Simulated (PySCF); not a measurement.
# C6H12F2O: results and run times by method

C6H12F2O (SMILES CCOC(CC)C(F)F) has 21 atoms, and is taken here as neutral and with spin multiplicity 1. An NMR calculation at the PBE0/pcSseg-1 level (213 basis functions) finished in 67 s in PySCF, on 1 thread of an Arm Neoverse N1. Every run below took under five minutes.

Neighbour distances: C–F 1.35 Å, C–O 1.40 to 1.41 Å, C–C 1.51 to 1.52 Å, C–H 1.10 to 1.11 Å. NMR calculations, run with PySCF 2.14.0 (with in-house routines). Settings: pcSseg-1 (213 functions); density fitting. Each run used 1 thread of an Arm Neoverse N1.

| Method | Mean C shielding (ppm) | Mean H shielding (ppm) | HOMO–LUMO gap (eV) | Wall time | Notes |
| --- | --- | --- | --- | --- | --- |
| PBE0 | 130.2 | 29.16 | 9.15 | 67 s | continuum solvent, tetrahydrofuran |
| ωB97X-D | 130.0 | 29.35 | 12.78 | 80 s |  |

No ratio is drawn from the two times, since the runs differ in settings.

Times are wall-clock times, each measured once on a host shared with other jobs, which makes it rough. The results hold for the settings shown, and need not be converged.
